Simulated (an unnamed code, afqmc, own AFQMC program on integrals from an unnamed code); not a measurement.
Al2H3 at 15 levels of theory: results, times and hardware

Al2H3 has 5 atoms, and is taken here as neutral and with spin multiplicity 2. A run at the CCSDT(Q)/cc-pVTZ level (110 basis functions) finished in 24 s in the unnamed code, on one NVIDIA H100 GPU and 2 threads of an AMD EPYC 7R13 (Zen 3).

Neighbour distances: Al–Al 2.46 Å, Al–H 1.59 Å. The geometry need not be a minimum. Single points, computed with the unnamed code.

Method          Basis                    Energy (hartree)  Correlation energy (hartree)  Wall time  Hardware                                            Notes
LDA             cc-pVTZ (110 functions)  −484.45423        –                             7.0 s      1 × NVIDIA H100 + 2 threads, AMD EPYC 7R13 (Zen 3)  unrestricted
PBE             cc-pVTZ (110 functions)  −486.31909        –                             3.2 s      1 × NVIDIA H100 + 2 threads, AMD EPYC 7R13 (Zen 3)  unrestricted
r²SCAN          cc-pVTZ (110 functions)  −486.54418        –                             6.5 s      1 × NVIDIA H100 + 2 threads, AMD EPYC 7R13 (Zen 3)  unrestricted
HF              cc-pVTZ (110 functions)  −485.53759        –                             3.7 s      1 thread, AMD EPYC 7R13 (Zen 3)                     unrestricted
B3LYP           cc-pVTZ (110 functions)  −486.64944        –                             4.4 s      1 × NVIDIA H100 + 2 threads, AMD EPYC 7R13 (Zen 3)  unrestricted
PBE0            cc-pVTZ (110 functions)  −486.36937        –                             5.5 s      1 × NVIDIA H100 + 2 threads, AMD EPYC 7R13 (Zen 3)  unrestricted
ωB97M-V         cc-pVTZ (110 functions)  −486.55058        –                             7.0 s      1 × NVIDIA H100 + 2 threads, AMD EPYC 7R13 (Zen 3)  unrestricted
B2PLYP          cc-pVTZ (110 functions)  −486.36030        –                             6.0 s      1 × NVIDIA H100 + 2 threads, AMD EPYC 7R13 (Zen 3)  10 frozen orbitals; unrestricted
MP2             cc-pVDZ (51 functions)   −485.63469        −0.11671                      0.60 s     1 thread, Arm Neoverse V2                           10 frozen orbitals; unrestricted
RPA@PBE         cc-pVTZ (110 functions)  −485.85090        −0.33875                      8.5 s      1 × NVIDIA H100 + 2 threads, AMD EPYC 7R13 (Zen 3)  10 frozen orbitals; unrestricted
SC-NEVPT2(3,3)  cc-pVTZ (110 functions)  −485.67911        –                             3.2 s      1 × NVIDIA H100 + 2 threads, AMD EPYC 7R13 (Zen 3)  frozen core; restricted open-shell
CCSD(T)         cc-pVTZ (110 functions)  −485.72208        −0.18448                      12 s       1 × NVIDIA H100 + 2 threads, AMD EPYC 7R13 (Zen 3)  10 frozen orbitals; unrestricted
CCSDT           def2-SVP (51 functions)  −485.51351        −0.15640                      9.5 s      1 thread, Arm Neoverse V2                           10 frozen orbitals; restricted open-shell
CCSDT(Q)        cc-pVTZ (110 functions)  −485.72371        −0.18610                      24 s       1 × NVIDIA H100 + 2 threads, AMD EPYC 7R13 (Zen 3)  10 frozen orbitals; unrestricted

No ratio to PBE/cc-pVTZ is drawn for the higher levels, because of different hardware or settings or searches for a lower state. CCSDT(Q)/cc-pVTZ lies 1.63 millihartree below CCSD(T)/cc-pVTZ.

The geometry is the same as above. Single point, run with afqmc (an in-house AFQMC program). Settings: cc-pVDZ (51 functions); unrestricted; 9 correlated electrons; integrals made beforehand. AFQMC/HF (phaseless, with the HF trial state; statistical error 1.37 millihartree) result: energy −485.67866 hartree.

The CCSDT(Q)/cc-pVTZ run was launched with:
    dft run in.yaml --threads 2 --pin off --events-out ev --progress --plain --max-ram 16896MiB --backend cuda --devices 0, --max-vram 18GiB

Each time is the wall time of a single run on a host shared with other jobs, which makes it rough. Other jobs may have used the GPU too. The times of the unnamed code are those of a development build of December 2026. Unless noted, its times include a search for a lower state from other starts. The results hold for the settings shown, and need not be converged.
